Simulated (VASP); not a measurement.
VO3 at 2 levels of theory: results, times and hardware

The system is a crystal of composition VO3. A run at the r²SCAN level (4 atoms, 7×7×7 k mesh) finished in 2.3 min in VASP, with 1 MPI rank on an AMD EPYC (Zen 5). Every run below took under five minutes.

Cell: 4 atoms, space group Pm-3m, edges of 3.669 Å, angles of 90°, 12.35 Å³ per atom. Single points with populations, run with VASP 6.6.1. Settings: spin-polarised. Each one ran with 1 MPI rank on an AMD EPYC (Zen 5).

Method    Basis                  k mesh  Gap (eV)  Pressure (GPa)  Net moment (μB)  Wall time  Notes
PBEsol+U  PAW (O, V_sv), 600 eV  6×6×6   none      2.1             0.52             48 s       U = 4.5 eV on V; also fields on a grid
r²SCAN    PAW (O, V_sv), 660 eV  7×7×7   none      0.3             1.00             2.3 min

No cost ratio is given, since the runs differ in settings. The time of r²SCAN includes a first step with PBE, which took 65 s.

Each step of the r²SCAN run was launched with:
    mpirun -np 1 vasp_std > vasp.out

Each time is the wall time of a single run on a host shared with other jobs, which makes it rough. Results belong to these settings; their convergence is not shown here.
